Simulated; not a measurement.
# How long does CCSD(T) take for C2H13NO4SiTi?

C2H13NO4SiTi has 22 atoms, and is taken here as neutral and with spin multiplicity 1. A run at the CCSD(T)/def2-TZVPP level needed 63 s, on one NVIDIA H100 GPU and 4 threads of an AMD EPYC 7R13 (Zen 3).

Neighbour distances include: Ti–Si 3.33 Å, Ti–O 1.77 to 2.19 Å, Si–O 1.72 Å, Si–N 1.72 Å. Single points, run with an electronic-structure code. Settings: def2-TZVPP. Each run used one NVIDIA H100 GPU and 4 threads of an AMD EPYC 7R13 (Zen 3).

| Method | Energy (hartree) | Dipole (D) | Wall time | Notes |
| --- | --- | --- | --- | --- |
| PBE-D4 | −1578.22647 | 1.98 | 5.5 s | also forces |
| r²SCAN-D4 | −1578.80541 | 1.97 | 3.6 s | also forces |
| B3LYP-D4 | −1579.15438 | 1.93 | 4.1 s | also forces |
| PBE0-D4 | −1578.27032 | 1.94 | 5.7 s | also forces |
| ωB97M-V | −1578.82075 | 1.93 | 6.7 s | also forces |
| B2PLYP | −1578.47257 | – | 6.2 s |  |
| MP2 | −1577.06945 | – | 10 s |  |
| CCSD(T) | −1577.21364 | – | 63 s |  |

No ratio to PBE-D4 is drawn for the higher levels, because of different settings or a GPU on a shared host.

Times are wall-clock times, each measured once on a shared host, where other jobs can slow it. Other jobs may have used the GPU too. The program was a development build of December 2026, and later builds may differ in speed. Unless noted, its times include a search for a lower state from other starts. The results hold for the settings shown, and need not be converged.
